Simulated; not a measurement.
# Timings for AlSi2NH3Cl: HF and r²SCAN

AlSi2NH3Cl (SMILES [Cl][AlH-]1[NH+]=[Si]=[SiH]1) has 8 atoms, and is taken here as neutral and with spin multiplicity 1. A run at the r²SCAN-D4/def2-SVP level (101 basis functions) finished in 1.6 s, on 2 threads of an Intel Xeon Platinum 8375C (Ice Lake). Every run below took under ten seconds.

Neighbour distances include: Al–Cl 2.04 Å, Si–Si 2.33 Å, Al–Si 2.45 Å, Si–N 1.72 Å. Single points, run with an electronic-structure code. Each run used 2 threads of an Intel Xeon Platinum 8375C (Ice Lake).

| Method | Basis | Energy (hartree) | HOMO–LUMO gap (eV) | Wall time | Notes |
| --- | --- | --- | --- | --- | --- |
| r²SCAN-D4 | def2-SVP (101 functions) | −1337.61008 | 0.72 | 1.6 s | no search from other starts |
| HF | STO-3G (44 functions) | −1320.32418 | – | 0.26 s |  |

No ratio is drawn from the two times, since the runs differ in settings.

The r²SCAN-D4/def2-SVP run was launched with `dft run input.yaml --threads 2 --pin off --max-ram 4350MiB --events-out events.jsonl --progress --plain --runs-dir runs`.

Each time is the wall time of a single run on a host shared with other jobs, which makes it rough. The times of the program are those of a development build of December 2026. Unless noted, its times include a search for a lower state from other starts. The results hold for the settings shown, and need not be converged.
